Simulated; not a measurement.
# How long does MP2 take for W3O9?

W3O9 has 12 atoms, and is taken here as neutral and with spin multiplicity 5, which need not be its ground state. A run at the MP2/def2-SVP level (222 basis functions) needed 19 s, on 4 threads of an AMD EPYC 7B13 (Zen 3), building on an earlier run.

Neighbour distances: W–W 2.88 to 3.05 Å, W–O 1.70 to 2.11 Å. Single points, computed with an electronic-structure code. Settings: unrestricted; no search from other starts; core potential; started from an earlier run. Hardware for each run: 4 threads of an AMD EPYC 7B13 (Zen 3).

| Method | Basis | Energy (hartree) | Correlation energy (hartree) | Wall time | Notes |
| --- | --- | --- | --- | --- | --- |
| BLYP-D4 | def2-TZVP (399 functions) | −878.97676 | – | 48 s |  |
| PBE-D4 | def2-TZVP (399 functions) | −878.49369 | – | 48 s |  |
| r²SCAN-D4 | def2-TZVP (399 functions) | −878.81418 | – | 92 s |  |
| BHLYP-D4 | def2-TZVP (399 functions) | −878.19016 | – | 59 s |  |
| PBE0-D4 | def2-TZVP (399 functions) | −878.22098 | – | 47 s |  |
| MP2 | def2-SVP (222 functions) | −875.23156 | −2.66237 | 19 s | 9 frozen orbitals |

No ratio to PBE-D4/def2-TZVP is drawn for the higher levels, because of different settings or a start from an earlier run. ⟨S²⟩ of the unrestricted determinant reaches 6.31, against 6.00 for a pure spin state.

The MP2/def2-SVP run was launched with `dft run in.yaml --threads 4 --pin off --events-out ev --progress --plain --max-ram 6963MiB`.

Each time is the wall time of a single run on a shared host, where other jobs can slow it. The times of the program are those of a development build of December 2026. The results hold for the settings shown, and need not be converged.
